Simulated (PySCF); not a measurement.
What M06-L and ωB97X cost for C2H3F2S

C2H3F2S (SMILES C[S+]=C(F)F) has 8 atoms, and is taken here with a charge of +1 and with spin multiplicity 1. A run at the ωB97X-D3(BJ)/def2-TZVP level (179 basis functions) took 6.4 s in PySCF, on 1 thread of an Intel Xeon Platinum 8488C (Sapphire Rapids).

Neighbour distances: C–S 1.66 to 1.81 Å, C–F 1.26 Å, C–H 1.10 Å. Single points, run with PySCF 2.14.0 (with in-house routines). Settings: density fitting. Hardware for each run: 1 thread of an Intel Xeon Platinum 8488C (Sapphire Rapids).

Method        Basis                      Energy (hartree)  HOMO–LUMO gap (eV)  Wall time
M06-L         cc-pVTZ (196 functions)    −675.64505        4.74                21 s
HF            def2-SVPD (137 functions)  −673.24415        13.19               1.0 s
ωB97X-D3(BJ)  def2-TZVP (179 functions)  −675.75896        11.08               6.4 s

No ratio to M06-L/cc-pVTZ is drawn for ωB97X-D3(BJ)/def2-TZVP, since the runs differ in settings.

Each time is the wall time of a single run on a shared host, where other jobs can slow it. The results hold for the settings shown, and need not be converged.
